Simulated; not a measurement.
# The cost of calculations on CH6FNOSi2

CH6FNOSi2 (SMILES O=C[SiH2]N[SiH2]F) has 12 atoms, and is taken here as neutral and with spin multiplicity 3, which need not be its ground state. A run at the CCSD(T)/def2-SVP level (122 basis functions) needed 3.1 min, on 2 threads of an AMD EPYC (Zen 3). Every run below took under five minutes.

Neighbour distances include: Si–F 1.64 Å, Si–N 1.74 to 1.76 Å, Si–C 1.90 Å, C–O 1.27 Å. Single points, computed with an electronic-structure code. Settings: unrestricted. Each run used 2 threads of an AMD EPYC (Zen 3).

| Method | Basis | Energy (hartree) | Correlation energy (hartree) | Wall time | Notes |
| --- | --- | --- | --- | --- | --- |
| MP2 | def2-TZVPP (292 functions) | −849.19908 | −1.03702 | 43 s | 14 frozen orbitals |
| CCSD(T) | def2-SVP (122 functions) | −848.50851 | −0.89616 | 3.1 min | 14 frozen orbitals |

No cost ratio is given, since the runs differ in settings.

The CCSD(T)/def2-SVP run was launched with `dft run input.yaml --threads 2 --pin off --max-ram 5220MiB --events-out events.jsonl --progress --plain --runs-dir runs`.

Times are wall-clock times, each measured once on a shared host, where other jobs can slow it. The times of the program are those of a development build of December 2026. Unless noted, its times include a search for a lower state from other starts. Results belong to these settings; their convergence is not shown here.
